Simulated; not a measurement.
# How long does PBE0 take for PbO4?

PbO4 has 5 atoms, and is taken here with a charge of −1 and with spin multiplicity 2. A run at the PBE0-D4/def2-TZVPD level (216 basis functions) finished in 6.0 s, on 4 threads of an Arm Neoverse V2. Every run below took under ten seconds.

Neighbour distances: Pb–O 2.18 Å, O–O 1.33 to 1.52 Å. Single points, run with an electronic-structure code. Settings: def2-TZVPD (216 functions); unrestricted; no search from other starts; core potential. Hardware for each run: 4 threads of an Arm Neoverse V2.

| Method | Energy (hartree) | Wall time | Notes |
| --- | --- | --- | --- |
| PBE-D4 | −493.49975 | 3.6 s | started from an earlier run |
| r²SCAN-D4 | −493.69304 | 9.0 s | started from an earlier run |
| PBE0-D4 | −493.41361 | 6.0 s |  |

No ratio to PBE-D4 is drawn for r²SCAN-D4 or PBE0-D4, because of different settings or a start from an earlier run. The highest filled level lies above zero in at least one run, where the extra charge is then held only by the finite basis.

The PBE0-D4 run was launched with `dft run in.yaml --threads 4 --pin off --events-out ev --progress --plain --max-ram 4787MiB`.

Each time is the wall time of a single run on a shared host, where other jobs can slow it. The program was a development build of December 2026, and later builds may differ in speed. The results hold for the settings shown, and need not be converged.
